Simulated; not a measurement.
The cost of calculations on ZnPNH2F

ZnPNH2F has 6 atoms, and is taken here with a charge of +1 and with spin multiplicity 1. A run at the r²SCAN-D4/def2-SVP level (87 basis functions) needed 1.1 s, on 2 threads of an Intel Xeon Platinum 8375C (Ice Lake). Every run below took under ten seconds.

Neighbour distances: P–F 1.60 Å, P–N 1.59 Å, Zn–H 1.81 Å, N–H 1.01 to 1.12 Å. Single points, computed with an electronic-structure code. Each run used 2 threads of an Intel Xeon Platinum 8375C (Ice Lake).

Method     Basis                    Energy (hartree)  Wall time  Notes
r²SCAN-D4  def2-SVP (87 functions)  −2275.65982       1.1 s      no search from other starts
HF         STO-3G (39 functions)    −2246.85743       0.68 s

No cost ratio is given, since the runs differ in settings.

The r²SCAN-D4/def2-SVP run was launched with:
    dft run input.yaml --threads 2 --pin off --max-ram 4350MiB --events-out events.jsonl --progress --plain --runs-dir runs

Times are wall-clock times, each measured once on a host shared with other jobs, which makes it rough. The times of the program are those of a development build of December 2026. Unless noted, its times include a search for a lower state from other starts. The results hold for the settings shown, and need not be converged.
